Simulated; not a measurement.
# How long does r²SCAN take for Ca3Sn3N2?

The system is a crystal of composition Ca3Sn3N2. A run at the r²SCAN level (8 atoms, 12×12×2 k mesh) finished in 23 s, on 1 thread of an Intel Xeon 6975P-C (Granite Rapids).

Cell: 8 atoms, space group P-3m1, edges of 3.610, 3.610 and 16.019 Å, angles of 90°, 90° and 120°, 22.60 Å³ per atom. Single points with forces and stress, computed with an electronic-structure code. Settings: no spin polarisation. Hardware for each run: 1 thread of an Intel Xeon 6975P-C (Granite Rapids).

| Method | Basis | k mesh | Gap (eV) | Pressure (GPa) | Largest force (eV/Å) | Wall time |
| --- | --- | --- | --- | --- | --- | --- |
| PBE | PAW, 420 eV | 6×6×2 | none | −0.1 | 0.061 | 4.7 s |
| r²SCAN | PAW, 500 eV | 12×12×2 | none | −1.1 | 0.185 | 23 s |

No ratio is drawn from the two times, since the runs differ in settings.

The r²SCAN run was launched with `dft run input.yaml --threads 1 --pin off --max-ram 2560MiB --backend cpu --events-out ev --progress --plain --runs-dir out`.

Each time is the wall time of a single run on a host shared with other jobs, which makes it rough. The times of the program are those of a development build of December 2026. The results hold for the settings shown, and need not be converged.
